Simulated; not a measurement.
# What r²SCAN and CCSD(T) cost for C6H6N2

C6H6N2 (SMILES C#Cc1cc(C)n[nH]1) has 14 atoms, and is taken here as neutral and with spin multiplicity 1. A run at the CCSD(T)/def2-SVP level (142 basis functions) took 88 s, on 2 threads of an Intel Xeon at 2.5 GHz (Skylake/Cascade Lake). Every run below took under five minutes.

Neighbour distances include: N–N 1.32 Å, C–N 1.33 to 1.36 Å, C–C 1.21 to 1.49 Å, N–H 1.01 Å. Single points, run with an electronic-structure code. Each one ran with 2 threads of an Intel Xeon at 2.5 GHz (Skylake/Cascade Lake).

| Method | Basis | Energy (hartree) | Correlation energy (hartree) | Wall time | Notes |
| --- | --- | --- | --- | --- | --- |
| MP2 | def2-TZVPP (332 functions) | −340.98444 | −1.35012 | 43 s | 8 frozen orbitals |
| CCSD(T) | def2-SVP (142 functions) | −340.45251 | −1.19754 | 88 s | 8 frozen orbitals |

No cost ratio is given, since the runs differ in settings.

Another geometry was used too. Neighbour distances include: N–N 1.33 Å, C–N 1.33 to 1.36 Å, C–C 1.20 to 1.49 Å, N–H 1.01 Å. Single point, run with an electronic-structure code. Settings: def2-SVP (142 functions); no search from other starts. r²SCAN-D4 took 5.7 s on 2 threads of an Intel Xeon at 2.5 GHz (Skylake/Cascade Lake). Result: energy −341.22206 hartree, HOMO–LUMO gap 4.55 eV.

The CCSD(T)/def2-SVP run was launched with `dft run input.yaml --threads 2 --pin off --max-ram 5220MiB --events-out events.jsonl --progress --plain --runs-dir runs`.

Times are wall-clock times, each measured once on a host shared with other jobs, which makes it rough. The program was a development build of December 2026, and later builds may differ in speed. Unless noted, its times include a search for a lower state from other starts. Results belong to these settings; their convergence is not shown here.
